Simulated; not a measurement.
# SnSiH3F3: results and run times by method

SnSiH3F3 has 8 atoms, and is taken here as neutral and with spin multiplicity 1. A run at the r²SCAN-D4/def2-SVP level (101 basis functions) finished in 1.8 s, on 2 threads of an Intel Xeon Platinum 8375C (Ice Lake). Every run below took under ten seconds.

Neighbour distances: Sn–F 2.07 Å, Si–F 1.60 to 1.61 Å, Sn–H 1.96 Å, Si–H 1.44 Å. No bond of normal length joins SnHF and SiH2F2, which come within 3.03 Å. Single points, run with an electronic-structure code. Each run used 2 threads of an Intel Xeon Platinum 8375C (Ice Lake).

| Method | Basis | Energy (hartree) | HOMO–LUMO gap (eV) | Wall time | Notes |
| --- | --- | --- | --- | --- | --- |
| r²SCAN-D4 | def2-SVP (101 functions) | −804.82242 | 2.46 | 1.8 s | no search from other starts; core potential |
| HF | STO-3G (54 functions) | −6544.68850 | – | 0.85 s |  |

No cost ratio is given, since the runs differ in settings.

The r²SCAN-D4/def2-SVP run was launched with `dft run input.yaml --threads 2 --pin off --max-ram 4350MiB --events-out events.jsonl --progress --plain --runs-dir runs`.

Times are wall-clock times, each measured once on a host shared with other jobs, which makes it rough. The program was a development build of December 2026, and later builds may differ in speed. Unless noted, its times include a search for a lower state from other starts. The results hold for the settings shown, and need not be converged.
